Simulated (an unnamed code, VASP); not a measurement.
# In7Ga5As12 at 3 levels of theory: results, times and hardware

The system is an interface cell of composition In7Ga5As12. A run at the HSE06 level (24 atoms, 4×4×1 k mesh) took 57 s in the unnamed code, on one NVIDIA H100 GPU and 4 threads of an AMD EPYC 7R13 (Zen 3).

Cell: 24 atoms, edges of 4.304, 4.304 and 34.374 Å, angles of 90°. Single points with forces, populations and analysis of states, run with the unnamed code. Settings: a 4×4×1 k mesh; no spin polarisation. Hardware for each run: one NVIDIA H100 GPU and 4 threads of an AMD EPYC 7R13 (Zen 3).
- r²SCAN (plane waves to 500 eV with PAW): 8.2 s; gap 0.04 eV, largest force 0.040 eV/Å
- HSE06 (plane waves to 420 eV with PAW): 57 s; gap 0.32 eV, largest force 0.011 eV/Å

No cost ratio is given, since the runs differ in settings.

The cell is the same as above. Single point with forces and stress, computed with VASP 6.6.1. Settings: plane waves to 400 eV with PAW (As, Ga_d, In_d); a 6×6×1 k mesh; no spin polarisation. PBEsol result: gap 0.17 eV.

The HSE06 run was launched with `dft run in.yaml --threads 4 --pin off --max-ram 42750MiB --runs-dir r --events-out ev --progress --plain --backend cuda --devices 0, --max-vram 37GiB`.

Each time is the wall time of a single run on a shared host, where other jobs can slow it. Other jobs may have used the GPU too. The unnamed code was a development build of December 2026, and later builds may differ in speed. Gaps lie between the cell's highest filled and lowest empty level on the k mesh. Results belong to these settings; their convergence is not shown here.
